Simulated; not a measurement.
# Timings for C2H6BO: PBE, CCSD(T) and more

C2H6BO has 10 atoms, and is taken here with a charge of +1 and with spin multiplicity 1. A run at the CCSD(T)/def2-TZVPP level (208 basis functions) took 88 s, on 2 threads of an Arm Neoverse V2. Every run below took under five minutes.

Neighbour distances: C–O 1.11 Å, C–C 1.42 Å, C–H 1.10 Å, B–H 1.19 to 1.20 Å. No bond of normal length joins BH3 and C2H3O, which come within 2.71 Å. Single points, computed with an electronic-structure code. Settings: def2-TZVPP (208 functions). Each one ran with 2 threads of an Arm Neoverse V2.

| Method | Energy (hartree) | Correlation energy (hartree) | HOMO–LUMO gap (eV) | Wall time | Notes |
| --- | --- | --- | --- | --- | --- |
| PBE-D4 | −179.37062 | – | – | 2.2 s |  |
| r²SCAN-D4 | −179.49727 | – | – | 4.5 s |  |
| B3LYP-D4 | −179.62490 | – | – | 3.0 s |  |
| PBE0-D4 | −179.38523 | – | 6.14 | 3.2 s |  |
| ωB97M-V | −179.52191 | – | – | 9.5 s |  |
| CCSD(T) | −179.23434 | −0.70633 | – | 88 s | 4 frozen orbitals |

With matching settings and hardware, r²SCAN-D4 took about 2.1 times as long as PBE-D4, ωB97M-V about 4.4 times and CCSD(T) about 41 times.

The CCSD(T) run was launched with `dft run in.yaml --threads 2 --pin off --events-out ev --progress --plain --max-ram 4352MiB`.

Times are wall-clock times, each measured once on a shared host, where other jobs can slow it. The times of the program are those of a development build of December 2026. Unless noted, its times include a search for a lower state from other starts. The results hold for the settings shown, and need not be converged.
